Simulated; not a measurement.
SiH5OF3: results and run times by method

SiH5OF3 has 10 atoms, and is taken here as neutral and with spin multiplicity 1. A run at the CCSD(T)/def2-TZVPP level (236 basis functions) needed 21 s, on 8 threads of an Intel Xeon 6975P-C (Granite Rapids). Every run below took under a minute.

Neighbour distances: Si–F 1.59 to 1.63 Å, Si–O 1.77 Å, Si–H 1.47 to 1.69 Å, O–H 0.96 to 1.08 Å. No bond of normal length joins SiH4OF2, H and F, which come within 1.02 Å. The geometry comes from a search for a transition state. Single points, run with an electronic-structure code. Hardware for each run: 8 threads of an Intel Xeon 6975P-C (Granite Rapids).

Method     Basis                       Energy (hartree)  Correlation energy (hartree)  HOMO–LUMO gap (eV)  Wall time  Notes
BLYP-D4    def2-TZVPP (236 functions)  −667.51328        –                             –                   0.60 s
PBE-D4     def2-TZVPP (236 functions)  −667.03375        –                             –                   0.55 s
B97M-V     def2-TZVPP (236 functions)  −667.33475        –                             –                   1.6 s
r²SCAN-D4  def2-TZVPP (236 functions)  −667.36612        –                             –                   0.90 s
HF         STO-3G (34 functions)       −656.35178        –                             –                   0.10 s
B3LYP-D4   def2-TZVPP (236 functions)  −667.58089        –                             –                   0.75 s
PBE0-D4    def2-TZVPP (236 functions)  −667.05803        –                             8.82                0.75 s
ωB97M-V    def2-TZVPP (236 functions)  −667.41599        –                             –                   1.6 s
B2PLYP     def2-TZVPP (236 functions)  −667.21762        –                             –                   1.4 s      9 frozen orbitals
MP2        def2-QZVPP (448 functions)  −666.61073        −1.29828                      –                   5.5 s      9 frozen orbitals
RPA@PBE    def2-TZVPP (236 functions)  −667.03346        −1.82257                      –                   1.3 s      9 frozen orbitals
CCSD(T)    def2-TZVPP (236 functions)  −666.52753        −1.24248                      –                   21 s       9 frozen orbitals

With matching settings and hardware, B2PLYP/def2-TZVPP took about 0.84 times as long as B97M-V/def2-TZVPP, RPA@PBE/def2-TZVPP about 0.81 times and CCSD(T)/def2-TZVPP about 13 times. A ratio under one can come from fewer iterations or a quieter host. No ratio to B97M-V/def2-TZVPP is drawn for B3LYP-D4/def2-TZVPP, PBE0-D4/def2-TZVPP or MP2/def2-QZVPP, because of different settings or a very short run.

The CCSD(T)/def2-TZVPP run was launched with:
    dft run in.yaml --threads 8 --pin off --events-out ev --progress --plain --max-ram 19148MiB

Times are wall-clock times, each measured once on a host shared with other jobs, which makes it rough. The program was a development build of December 2026, and later builds may differ in speed. Unless noted, its times include a search for a lower state from other starts. The results hold for the settings shown, and need not be converged.
